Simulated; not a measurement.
# CH4AlBCl at 3 levels of theory: results, times and hardware

CH4AlBCl (SMILES C[BH][Al+][Cl]) has 8 atoms, and is taken here with a charge of +1 and with spin multiplicity 1. A run at the CCSD(T)/def2-TZVP level (160 basis functions) took 17 s, on 2 threads of an Intel Xeon Platinum 8259CL (Cascade Lake).

Neighbour distances include: Al–Cl 1.99 Å, Al–B 2.07 Å, B–C 1.55 Å, C–H 1.09 to 1.10 Å. Single points, computed with an electronic-structure code. Hardware for each run: 2 threads of an Intel Xeon Platinum 8259CL (Cascade Lake).
- r²SCAN-D4 (def2-SVP, 84 functions; no search from other starts): 1.4 s; energy −767.37503 hartree, HOMO–LUMO gap 3.99 eV
- HF (STO-3G, 32 functions): 0.16 s; energy −757.60082 hartree

No ratio is drawn from the two times, since the runs differ in settings.

Another geometry was used too. Neighbour distances include: Al–Cl 2.04 Å, Al–B 2.18 Å, B–C 1.52 Å, C–H 1.10 to 1.12 Å. Single point, computed with an electronic-structure code. Settings: def2-TZVP (160 functions). CCSD(T) (12 frozen orbitals) took 17 s on 2 threads of an Intel Xeon Platinum 8259CL (Cascade Lake). Result: energy −766.69474 hartree, correlation energy −0.56325 hartree.

The CCSD(T)/def2-TZVP run was launched with `dft run input.yaml --threads 2 --pin off --max-ram 4350MiB --events-out events.jsonl --progress --plain --runs-dir runs`.

Each time is the wall time of a single run on a host shared with other jobs, which makes it rough. The program was a development build of December 2026, and later builds may differ in speed. Unless noted, its times include a search for a lower state from other starts. The results hold for the settings shown, and need not be converged.
